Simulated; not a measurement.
What PBE and CCSD(T) cost for CH5ClN

CH5ClN (SMILES CN.[Cl-]) has 8 atoms, and is taken here with a charge of −1 and with spin multiplicity 1. A run at the CCSD(T)/def2-TZVPPD level (210 basis functions) needed 57 s, on 2 threads of an Arm Neoverse V2. Every run below took under a minute.

Neighbour distances: C–N 1.45 Å, N–H 1.01 to 1.03 Å, C–H 1.09 to 1.10 Å. No bond of normal length joins Cl and CH5N, which come within 2.30 Å. Single points, computed with an electronic-structure code. Hardware for each run: 2 threads of an Arm Neoverse V2.

Method     Basis                        Energy (hartree)  Correlation energy (hartree)  HOMO–LUMO gap (eV)  Wall time  Notes
PBE-D4     def2-TZVPPD (210 functions)  −555.88216        –                             –                   1.9 s
revPBE-D4  def2-TZVPPD (210 functions)  −556.09503        –                             –                   1.8 s
B97M-V     def2-TZVPPD (210 functions)  −556.06415        –                             –                   7.5 s
r²SCAN-D4  def2-TZVPPD (210 functions)  −556.10404        –                             –                   3.6 s
HF         STO-3G (24 functions)        −548.53182        –                             –                   0.10 s
B3LYP-D4   def2-TZVPPD (210 functions)  −556.22803        –                             –                   2.7 s
HSE06-D4   def2-TZVPPD (210 functions)  −555.91504        –                             –                   2.6 s
PBE0-D4    def2-TZVPPD (210 functions)  −555.92888        –                             5.23                2.5 s
B2PLYP     def2-TZVPPD (210 functions)  −555.98089        –                             –                   4.6 s      7 frozen orbitals
MP2        def2-QZVPPD (370 functions)  −555.51057        −0.66236                      –                   14 s       7 frozen orbitals
CCSD(T)    def2-TZVPPD (210 functions)  −555.51199        −0.68012                      –                   57 s       7 frozen orbitals

At the same numerical settings on the same kind of machine, PBE0-D4/def2-TZVPPD took about 1.3 times as long as PBE-D4/def2-TZVPPD, B2PLYP/def2-TZVPPD about 2.5 times and CCSD(T)/def2-TZVPPD about 31 times. No ratio to PBE-D4/def2-TZVPPD is drawn for MP2/def2-QZVPPD, since the runs differ in settings.

The CCSD(T)/def2-TZVPPD run was launched with:
    dft run in.yaml --threads 2 --pin off --events-out ev --progress --plain --max-ram 5222MiB

Each time is the wall time of a single run on a shared host, where other jobs can slow it. The times of the program are those of a development build of December 2026. Unless noted, its times include a search for a lower state from other starts. Results belong to these settings; their convergence is not shown here.
